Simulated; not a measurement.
# CH4AlLiSn: results and run times by method

CH4AlLiSn has 8 atoms, and is taken here as neutral and with spin multiplicity 1. A run at the CCSD(T)/def2-TZVP level (156 basis functions) needed 38 s, on 2 threads of an Arm Neoverse V2. Every run below took under a minute.

Neighbour distances include: Al–Sn 2.62 Å, Li–Sn 2.75 Å, Al–C 2.04 Å, Li–Al 2.74 Å. Single points, computed with an electronic-structure code. Each one ran with 2 threads of an Arm Neoverse V2.

| Method | Basis | Energy (hartree) | Wall time | Notes |
| --- | --- | --- | --- | --- |
| r²SCAN-D4 | def2-SVP (87 functions) | −504.64115 | 1.9 s | no search from other starts; core potential |
| HF | STO-3G (50 functions) | −6249.35501 | 0.38 s |  |

No ratio is drawn from the two times, since the runs differ in settings.

Another geometry was used too. Neighbour distances include: Al–Sn 2.65 Å, Li–Sn 2.90 Å, Al–C 2.07 Å, Li–Al 2.64 Å. Single point, run with an electronic-structure code. Settings: def2-TZVP (156 functions); core potential. CCSD(T) (10 frozen orbitals) took 38 s on 2 threads of an Arm Neoverse V2. Result: energy −503.57178 hartree, correlation energy −0.64946 hartree.

The CCSD(T)/def2-TZVP run was launched with `dft run input.yaml --threads 2 --pin off --max-ram 4350MiB --events-out events.jsonl --progress --plain --runs-dir runs`.

Each time is the wall time of a single run on a shared host, where other jobs can slow it. The program was a development build of December 2026, and later builds may differ in speed. Unless noted, its times include a search for a lower state from other starts. The results hold for the settings shown, and need not be converged.
